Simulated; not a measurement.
# The cost of calculations on Ca27F53

The system is a supercell of composition Ca27F53 with a charge of +1 per cell. A run at the HSE06 level (80 atoms, 1×1×1 k mesh) needed 3.9 min, on 8 threads of an AMD EPYC (Zen 3). Every run below took under five minutes.

Cell: 80 atoms, edges of 11.692 Å, angles of 60°, 14.13 Å³ per atom. Single points with forces, computed with an electronic-structure code. Settings: no spin polarisation. Hardware for each run: 8 threads of an AMD EPYC (Zen 3).
- PBE (plane waves to 420 eV with PAW (an earlier set); 1×1×1 shifted mesh): 33 s; gap 7.14 eV, largest force 0.002 eV/Å
- r²SCAN (plane waves to 500 eV with PAW (an earlier set); 1×1×1 mesh): 31 s; gap 7.62 eV, largest force 0.047 eV/Å
- HSE06 (plane waves to 420 eV with PAW (an earlier set); 1×1×1 mesh): 3.9 min; gap 9.03 eV, largest force 0.035 eV/Å

No ratio to PBE is drawn for r²SCAN or HSE06, since the runs differ in settings.

The HSE06 run was launched with `dft run input.yaml --threads 8 --pin off --max-ram 19783MiB --backend cpu --events-out ev --progress --plain --runs-dir out`.

Each time is the wall time of a single run on a shared host, where other jobs can slow it. The times of the program are those of a development build of December 2026. Gaps lie between the cell's highest filled and lowest empty level on the k mesh. The results hold for the settings shown, and need not be converged.
